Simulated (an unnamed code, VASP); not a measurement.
# InSb3 at 5 levels of theory: results, times and hardware

The system is a crystal of composition InSb3. A relaxation of cell and atoms at the HSE06 level (4 atoms, 4×4×4 k mesh) finished in 1.7 min in the unnamed code, on one NVIDIA H100 GPU and 2 threads of an AMD EPYC 7R13 (Zen 3).

Starting cell: 4 atoms, space group Fm-3m, edges of 5.366 Å, angles of 60°, 27.32 Å³ per atom. Relaxations of cell and atoms, run with the unnamed code. Settings: no spin polarisation.

| Method | Basis | k mesh | Relaxed volume (Å³/atom) | Gap (eV) | Wall time | Hardware | Notes |
| --- | --- | --- | --- | --- | --- | --- | --- |
| PBE | PAW, 420 eV | 10×10×10 | 27.22 | none | 44 s | 1 thread, Intel Xeon Platinum 8259CL (Cascade Lake) | also fields on a grid |
| r²SCAN | PAW, 500 eV | 10×10×10 | 26.84 | none | 68 s | 1 thread, Intel Xeon 6975P-C (Granite Rapids) |  |
| HSE06 | PAW, 420 eV | 4×4×4 | 25.49 | none | 1.7 min | 1 × NVIDIA H100 + 2 threads, AMD EPYC 7R13 (Zen 3) |  |
| PBE0 | PAW, 420 eV | 4×4×4 | 25.47 | none | 2.0 min | 1 × NVIDIA H100 + 2 threads, AMD EPYC 7R13 (Zen 3) |  |

No ratio to PBE is drawn for r²SCAN, HSE06 or PBE0, since the runs differ in hardware and settings.

The cell is the same as at the start above. Single points, computed with VASP 6.6.1. Settings: a 4×4×4 k mesh; no spin polarisation.

| Method | Basis | Gap (eV) | Pressure (GPa) | Hardware | Notes |
| --- | --- | --- | --- | --- | --- |
| PBE | PAW (In_d, Sb), 500 eV | none | −1.6 | 1 MPI rank, AMD EPYC (Zen 3) |  |
| r²SCAN | PAW (In_d, Sb), 550 eV | none | −1.9 | 1 MPI rank, Intel Xeon Platinum 8481C (Sapphire Rapids) |  |
| B3LYP | PAW (In_d, Sb), 400 eV | none | 0.6 | 1 MPI rank, Intel Xeon | also fields on a grid |

Each step of the B3LYP run was launched with `mpirun -np 1 vasp_std > vasp.out`.

Times are wall-clock times, each measured once on a shared host, where other jobs can slow it. Other jobs may have used the GPU too. The unnamed code was a development build of December 2026, and later builds may differ in speed. The results hold for the settings shown, and need not be converged.
